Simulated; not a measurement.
# Timings for C2H2Ga2: HF and r²SCAN

C2H2Ga2 has 6 atoms, and is taken here as neutral and with spin multiplicity 1. A run at the r²SCAN-D4/def2-SVP level (102 basis functions) needed 2.1 s, on 2 threads of an Arm Neoverse V1.

Neighbour distances: Ga–C 2.32 Å, C–C 1.22 Å, C–H 1.06 Å. No bond of normal length joins C2HGa2 and H, which come within 2.26 Å. Single points, computed with an electronic-structure code. Each run used 2 threads of an Arm Neoverse V1.

| Method | Basis | Energy (hartree) | Wall time | Notes |
| --- | --- | --- | --- | --- |
| r²SCAN-D4 | def2-SVP (102 functions) | −3926.40289 | 2.1 s | no search from other starts |
| HF | STO-3G (48 functions) | −3877.43487 | 1.6 s |  |

No ratio is drawn from the two times, since the runs differ in settings.

The r²SCAN-D4/def2-SVP run was launched with `dft run input.yaml --threads 2 --pin off --max-ram 4350MiB --events-out events.jsonl --progress --plain --runs-dir runs`.

Times are wall-clock times, each measured once on a host shared with other jobs, which makes it rough. The times of the program are those of a development build of December 2026. Unless noted, its times include a search for a lower state from other starts. Results belong to these settings; their convergence is not shown here.
